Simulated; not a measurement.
Timings for Nb2O5: PBEsol and r²SCAN

The system is a crystal of composition Nb2O5. A relaxation of cell and atoms at the r²SCAN level (7 atoms, 8×8×4 k mesh) needed 2.3 min, on 2 threads of an Intel Xeon at 2.5 GHz (Skylake/Cascade Lake).

Starting cell: 7 atoms, space group Cmmm, edges of 3.832, 3.859 and 6.817 Å, angles of 90°, 106.3° and 90°, 13.82 Å³ per atom. Relaxation of cell and atoms, computed with an electronic-structure code. Settings: plane waves to 500 eV with PAW; an 8×8×4 k mesh; no spin polarisation. r²SCAN took 2.3 min on 2 threads of an Intel Xeon at 2.5 GHz (Skylake/Cascade Lake). Result: relaxed volume 13.82 Å³/atom, gap 1.97 eV.

Starting cell: 7 atoms, edges of 3.796, 3.816 and 6.702 Å, angles of 90°, 106.4° and 90°, 13.30 Å³ per atom. Relaxation of cell and atoms, run with an electronic-structure code. Settings: plane waves to 420 eV with PAW; an 8×8×4 k mesh; no spin polarisation. PBEsol took 1.7 min on 2 threads of an AMD EPYC 7R43 (Zen 3). Result: relaxed volume 13.73 Å³/atom, gap 1.69 eV.

The r²SCAN run was launched with:
    dft run input.yaml --threads 2 --pin off --max-ram 5120MiB --backend cpu --events-out ev --progress --plain --runs-dir out

Times are wall-clock times, each measured once on a shared host, where other jobs can slow it. The program was a development build of December 2026, and later builds may differ in speed. Gaps are read on the k mesh, which can miss the band edges. The results hold for the settings shown, and need not be converged.
